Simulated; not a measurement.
# What PBE and PBE0 cost for CHCl3W

CHCl3W has 6 atoms, and is taken here with a charge of +1 and with spin multiplicity 2. A run at the PBE0-D4/def2-TZVP level (188 basis functions) finished in 65 s, on 4 threads of an Arm Neoverse V2, building on an earlier run. Every run below took under five minutes.

Neighbour distances: W–Cl 2.28 Å, W–C 1.75 Å, C–H 1.10 Å. Single points, run with an electronic-structure code. Settings: def2-TZVP (188 functions); unrestricted; no search from other starts; core potential; started from an earlier run. Each one ran with 4 threads of an Arm Neoverse V2.

| Method | Energy (hartree) | Wall time |
| --- | --- | --- |
| PBE-D4 | −1485.69539 | 11 s |
| r²SCAN-D4 | −1486.17646 | 32 s |
| PBE0-D4 | −1485.72896 | 65 s |

No ratio to PBE-D4 is drawn for r²SCAN-D4 or PBE0-D4, because of a start from an earlier run.

The PBE0-D4 run was launched with `dft run in.yaml --threads 4 --pin off --events-out ev --progress --plain --max-ram 3916MiB`.

Each time is the wall time of a single run on a shared host, where other jobs can slow it. The program was a development build of December 2026, and later builds may differ in speed. Results belong to these settings; their convergence is not shown here.
